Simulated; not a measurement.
# Timings for CH8OSeSi: PBE and PBE0

CH8OSeSi has 12 atoms, and is taken here as neutral and with spin multiplicity 1. A geometry optimisation at the PBE0/def2-SVP level (118 basis functions) finished in 54 s, on 2 threads of an AMD EPYC 9R45 (Zen 5). Every run below took under a minute.

Neighbour distances at the start include: Si–O 1.67 Å, C–O 1.41 Å, Se–H 1.47 to 1.49 Å, Si–H 1.45 to 1.50 Å. No bond of normal length joins CH6OSi and H2Se, which come within 1.93 Å. Geometry optimisation, computed with an electronic-structure code. Settings: def2-SVP (118 functions). PBE0 took 54 s on 2 threads of an AMD EPYC 9R45 (Zen 5). Result: energy −2808.17613 hartree, dipole 2.47 D.

Neighbour distances at the start include: Si–O 1.74 Å, C–O 1.42 Å, Se–H 1.48 to 1.50 Å, Si–H 1.49 to 1.51 Å. No bond of normal length joins CH6OSi and H2Se, which come within 2.27 Å. Geometry optimisation, run with an electronic-structure code. Settings: def2-SVP (118 functions); unrestricted. PBE-D4 took 56 s on 4 threads of an Arm Neoverse N1. Result: energy −2808.06212 hartree, dipole 2.07 D.

The PBE0 run was launched with `dft run input.yaml --threads 2 --pin off --max-ram 3072MiB --backend cpu --events-out ev --progress --plain --runs-dir out`.

Each time is the wall time of a single run on a shared host, where other jobs can slow it. The program was a development build of December 2026, and later builds may differ in speed. Unless noted, its times include a search for a lower state from other starts. Results belong to these settings; their convergence is not shown here.
